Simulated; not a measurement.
# How long does HSE06 take for Zn16HSe16?

The system is a supercell of composition Zn16HSe16. A run at the HSE06 level (33 atoms, 1×1×1 shifted k mesh) took 8.9 min, on 8 threads of an Arm Neoverse V1, building on an earlier run.

Cell: 33 atoms, edges of 9.812 Å, angles of 109.5°, 22.04 Å³ per atom. Single points with forces, run with an electronic-structure code. Settings: a 1×1×1 shifted k mesh; spin-polarised; total moment held. Hardware for each run: 8 threads of an Arm Neoverse V1.
- LDA (plane waves to 420 eV with PAW (an earlier set)): 22 s; gap 0.51 eV, largest force 0.143 eV/Å, net moment 1.00 μB
- PBE (plane waves to 550 eV with PAW (an earlier set)): 31 s; gap 0.76 eV, largest force 0.033 eV/Å, net moment 1.00 μB
- r²SCAN (plane waves to 500 eV with PAW (an earlier set)): 43 s; gap 1.31 eV, largest force 0.294 eV/Å, net moment 1.00 μB
- HSE06 (plane waves to 420 eV with PAW (an earlier set); started from an earlier run; also populations, field gradients and analysis of states): 8.9 min; largest force 0.260 eV/Å

No ratio to PBE is drawn for r²SCAN or HSE06, since the runs differ in settings. At one k point in this cell, the results of HSE06 may be off.

The HSE06 run was launched with `dft run input.yaml --threads 8 --pin off --max-ram 19783MiB --backend cpu --events-out ev --progress --plain --runs-dir out`.

Times are wall-clock times, each measured once on a host shared with other jobs, which makes it rough. The times of the program are those of a development build of December 2026. With spin, its times can include a search for a lower state. Gaps lie between the cell's highest filled and lowest empty level on the k mesh. The 1×1×1 mesh is coarse, and a denser one would cost more. Results belong to these settings; their convergence is not shown here.
